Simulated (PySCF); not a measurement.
# How long does PBE0 take for C6H9NSi?

C6H9NSi (SMILES [SiH3]Cc1ccccn1) has 17 atoms, and is taken here as neutral and with spin multiplicity 1. An NMR calculation at the PBE0/pcSseg-1 level (188 basis functions) took 28 s in PySCF, on 1 thread of an Arm Neoverse V1. Every run below took under a minute.

Neighbour distances include: Si–C 1.91 Å, C–N 1.32 to 1.33 Å, C–C 1.38 to 1.49 Å, Si–H 1.46 to 1.47 Å. NMR calculations with field gradients, computed with PySCF 2.14.0 (with in-house routines). Settings: pcSseg-1 (188 functions); density fitting. Each one ran with 1 thread of an Arm Neoverse V1.

| Method | Mean C shielding (ppm) | Mean H shielding (ppm) | HOMO–LUMO gap (eV) | Wall time |
| --- | --- | --- | --- | --- |
| BHandHLYP | 61.0 | 26.63 | 8.34 | 27 s |
| PBE0 | 63.4 | 26.36 | 6.47 | 28 s |

No cost ratio is given, since the runs differ in settings.

Each time is the wall time of a single run on a host shared with other jobs, which makes it rough. Results belong to these settings; their convergence is not shown here.
